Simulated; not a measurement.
# C3H7AlBN: results and run times by method

C3H7AlBN has 13 atoms, and is taken here as neutral and with spin multiplicity 1. A run at the CCSD(T)/def2-SVP level (123 basis functions) finished in 6.6 s, on 2 threads of an Intel Xeon 6975P-C (Granite Rapids). Every run below took under ten seconds.

Neighbour distances include: Al–N 2.19 Å, Al–C 1.94 to 2.25 Å, C–N 1.18 Å, C–C 1.40 Å. Single points, run with an electronic-structure code. Each one ran with 2 threads of an Intel Xeon 6975P-C (Granite Rapids).

| Method | Basis | Energy (hartree) | Correlation energy (hartree) | Wall time | Notes |
| --- | --- | --- | --- | --- | --- |
| MP2 | def2-TZVPP (295 functions) | −439.66829 | −0.87182 | 5.7 s | 10 frozen orbitals |
| CCSD(T) | def2-SVP (123 functions) | −439.28512 | −0.79824 | 6.6 s | 10 frozen orbitals |

No ratio is drawn from the two times, since the runs differ in settings.

The CCSD(T)/def2-SVP run was launched with `dft run input.yaml --threads 2 --pin off --max-ram 5220MiB --events-out events.jsonl --progress --plain --runs-dir runs`.

Times are wall-clock times, each measured once on a host shared with other jobs, which makes it rough. The times of the program are those of a development build of December 2026. Unless noted, its times include a search for a lower state from other starts. The results hold for the settings shown, and need not be converged.
